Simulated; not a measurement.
# Timings for C7H7F6GaO2: PBE, CCSD(T) and more

C7H7F6GaO2 has 23 atoms, and is taken here as neutral and with spin multiplicity 1. A run at the CCSD(T)/def2-SVP level (277 basis functions) needed 39 s, on one NVIDIA H100 GPU and 2 threads of an AMD EPYC 7R13 (Zen 3), building on an earlier run. Every run below took under a minute.

Neighbour distances include: Ga–O 2.02 Å, Ga–C 1.96 to 1.97 Å, C–F 1.35 Å, C–O 1.27 Å. Single points, computed with an electronic-structure code. Each one ran with one NVIDIA H100 GPU and 2 threads of an AMD EPYC 7R13 (Zen 3).

| Method | Basis | Energy (hartree) | Correlation energy (hartree) | HOMO–LUMO gap (eV) | Dipole (D) | Wall time | Notes |
| --- | --- | --- | --- | --- | --- | --- | --- |
| PBE-D4 | def2-TZVP (555 functions) | −2944.51458 | – | 2.63 | – | 4.6 s | no search from other starts; density fitting; started from an earlier run |
| r²SCAN-D4 | def2-TZVP (555 functions) | −2945.37418 | – | 2.91 | 0.73 | 7.0 s | no search from other starts; density fitting; started from an earlier run; also forces |
| HF | 6-31G (176 functions) | −2938.15240 | – | 10.52 | – | 4.5 s | no search from other starts |
| B3LYP-D4 | 6-31G (176 functions) | −2944.87645 | – | 4.06 | – | 4.7 s | no search from other starts |
| PBE0-D3(BJ) | cc-pVTZ-DK (591 functions) | −2964.26363 | – | – | – | 7.0 s | density fitting |
| PBE0-DH | 6-31G (176 functions) | −2943.15381 | – | – | – | 8.5 s | 24 frozen orbitals; no search from other starts |
| MP2 | def2-TZVP (555 functions) | −2942.53857 | −3.28460 | – | – | 8.0 s | 24 frozen orbitals; no search from other starts; started from an earlier run |
| RPA@PBE | def2-TZVP (555 functions) | −2944.02938 | −4.99696 | – | – | 9.5 s | 24 frozen orbitals; no search from other starts; started from an earlier run |
| CCSD(T) | def2-SVP (277 functions) | −2940.51388 | −2.73420 | – | – | 39 s | 24 frozen orbitals; no search from other starts; started from an earlier run |

No ratio to PBE-D4/def2-TZVP is drawn for the higher levels, since the runs differ in settings.

The CCSD(T)/def2-SVP run was launched with `dft run in.yaml --threads 2 --pin off --events-out ev --progress --plain --max-ram 32768MiB --backend cuda --devices 0, --max-vram 18GiB`.

Times are wall-clock times, each measured once on a shared host, where other jobs can slow it. Other jobs may have used the GPU too. The program was a development build of December 2026, and later builds may differ in speed. Unless noted, its times include a search for a lower state from other starts. The results hold for the settings shown, and need not be converged.
